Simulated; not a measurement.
# CHNS: results and run times by method

CHNS (SMILES C#[N+][S-]) has 4 atoms, and is taken here as neutral and with spin multiplicity 1. A geometry optimisation at the CCSD(T)/cc-pV(T+d)Z level (113 basis functions) needed 1.7 min, on 8 threads of an Arm Neoverse V1. Every run below took under five minutes.

Neighbour distances at the start: N–S 1.60 Å, C–N 1.17 Å, C–H 1.06 Å. Geometry optimisations, run with an electronic-structure code. Settings: cc-pV(T+d)Z (113 functions).

| Method | Energy (hartree) | Correlation energy (hartree) | Dipole (D) | Wall time | Hardware | Notes |
| --- | --- | --- | --- | --- | --- | --- |
| PBE | −491.36322 | – | 3.06 | 5.3 s | 4 threads, Arm Neoverse N1 |  |
| r²SCAN | −491.55688 | – | 3.31 | 3.0 s | 4 threads, Intel Xeon 6975P-C (Granite Rapids) |  |
| HF | −490.40500 | – | 5.45 | 5.7 s | 4 threads, Arm Neoverse N1 |  |
| B3LYP | −491.65566 | – | 3.52 | 2.4 s | 4 threads, Intel Xeon 6975P-C (Granite Rapids) |  |
| PBE0 | −491.38378 | – | 3.59 | 2.4 s | 4 threads, Intel Xeon 6975P-C (Granite Rapids) |  |
| B2PLYP | −491.44032 | – | – | 11 s | 4 threads, Arm Neoverse V1 | 7 frozen orbitals |
| MP2 | −490.93109 | −0.53552 | – | 5.2 s | 4 threads, Arm Neoverse V1 | 7 frozen orbitals |
| CCSD(T) | −490.97143 | −0.57184 | – | 1.7 min | 8 threads, Arm Neoverse V1 | 7 frozen orbitals |

No ratio to PBE is drawn for the higher levels, since the runs differ in hardware or settings. Some correlated runs don't start from the lowest Hartree–Fock determinant.

The CCSD(T) run was launched with `dft run input.yaml --threads 8 --pin off --max-ram 16384MiB --backend cpu --events-out ev --progress --plain --runs-dir out`.

Times are wall-clock times, each measured once on a host shared with other jobs, which makes it rough. The times of the program are those of a development build of December 2026. Unless noted, its times include a search for a lower state from other starts. Results belong to these settings; their convergence is not shown here.
